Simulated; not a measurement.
# How long does PBE0 take for C15H10N6S4?

C15H10N6S4 (SMILES CN(C)c1ncc(-c2ncc(-c3ncc(-c4ncc(C#N)s4)s3)s2)s1) has 35 atoms, and is taken here as neutral and with spin multiplicity 1. A run at the PBE0-D4/def2-TZVP level (859 basis functions) needed 7.0 s, on one NVIDIA H100 GPU and 2 threads of an AMD EPYC 7R13 (Zen 3), building on an earlier run.

Neighbour distances: C–S 1.75 to 1.78 Å, C–N 1.18 to 1.45 Å, C–C 1.39 to 1.44 Å, C–H 1.10 to 1.12 Å. Single points, computed with an electronic-structure code. Settings: def2-TZVP (859 functions); no search from other starts; density fitting; started from an earlier run. Each run used one NVIDIA H100 GPU and 2 threads of an AMD EPYC 7R13 (Zen 3).

| Method | Energy (hartree) | HOMO–LUMO gap (eV) | Dipole (D) | Wall time | Notes |
| --- | --- | --- | --- | --- | --- |
| PBE-D4 | −2497.58462 | 1.56 | 9.80 | 8.5 s | also forces |
| r²SCAN-D4 | −2498.69055 | 1.72 | – | 9.0 s |  |
| PBE0-D4 | −2497.70531 | 2.88 | 9.31 | 7.0 s | also forces |

No ratio to PBE-D4 is drawn for r²SCAN-D4 or PBE0-D4, because of different settings or a start from an earlier run.

The PBE0-D4 run was launched with `dft run in.yaml --threads 2 --pin off --events-out ev --progress --plain --max-ram 32768MiB --backend cuda --devices 0, --max-vram 18GiB`.

Times are wall-clock times, each measured once on a host shared with other jobs, which makes it rough. Other jobs may have used the GPU too. The times of the program are those of a development build of December 2026. The results hold for the settings shown, and need not be converged.
